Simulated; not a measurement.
What PBEsol and r²SCAN cost for Cd7ZnTe8

The system is a crystal of composition Cd7ZnTe8. A run at the r²SCAN level (16 atoms, 4×4×4 k mesh) took 1.7 min, on 4 threads of an Arm Neoverse N1. Every run below took under five minutes.

Cell: 16 atoms, space group F-43m, edges of 9.102 Å, angles of 60°, 33.33 Å³ per atom. Single points with forces, stress and bands on a path, run with an electronic-structure code. Settings: a 4×4×4 k mesh; no spin polarisation. Each one ran with 4 threads of an Arm Neoverse N1.

Method  Basis        Gap (eV)  Pressure (GPa)  Largest force (eV/Å)  Wall time
PBEsol  PAW, 420 eV  0.67      0.0             0.001                 4.0 min
r²SCAN  PAW, 500 eV  1.28      1.4             0.039                 1.7 min

No ratio is drawn from the two times, since the runs differ in settings.

The r²SCAN run was launched with:
    dft run input.yaml --threads 4 --pin off --max-ram 10240MiB --backend cpu --events-out ev --progress --plain --runs-dir out

Times are wall-clock times, each measured once on a shared host, where other jobs can slow it. The program was a development build of December 2026, and later builds may differ in speed. Gaps are read on the k mesh, which can miss the band edges. Results belong to these settings; their convergence is not shown here.
